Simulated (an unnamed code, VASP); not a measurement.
# Timings for ZnSnN2: PBE, HSE06 and more

The system is a crystal of composition ZnSnN2. A run at the HSE06 level (4 atoms, 6×6×4 k mesh) took 2.1 h in VASP, with 1 MPI rank on an Intel Xeon.

Cell: 4 atoms, space group P4/mmm, edges of 3.207, 3.207 and 4.314 Å, angles of 90°, 11.09 Å³ per atom. Single points with forces and stress, run with VASP 6.6.1. Settings: a 6×6×4 k mesh; no spin polarisation. Each one ran with 1 MPI rank on an Intel Xeon.
- PBE (plane waves to 600 eV with PAW (N, Sn_d, Zn)): 31 s; no gap, pressure 7.2 GPa
- r²SCAN (plane waves to 660 eV with PAW (N, Sn_d, Zn)): 1.9 min; no gap, pressure 0.9 GPa
- HSE06 (plane waves to 520 eV with PAW (N, Sn_d, Zn)): 2.1 h; no gap, pressure −1.9 GPa

No ratio to PBE is drawn for r²SCAN or HSE06, since the runs differ in settings. The times of r²SCAN and HSE06 include a first step with PBE, which took 29 s and 14 s.

Starting cell: 4 atoms, space group P4/mmm, edges of 3.196, 3.196 and 4.349 Å, angles of 90°, 11.10 Å³ per atom. Relaxation of cell and atoms, run with the unnamed code. Settings: plane waves to 500 eV with PAW; an 8×8×6 k mesh; no spin polarisation; r²SCAN+rVV10. Result: relaxed volume 11.00 Å³/atom, no gap.

Each step of the HSE06 run was launched with `mpirun -np 1 vasp_std > vasp.out`.

Each time is the wall time of a single run on a host shared with other jobs, which makes it rough. The results hold for the settings shown, and need not be converged.
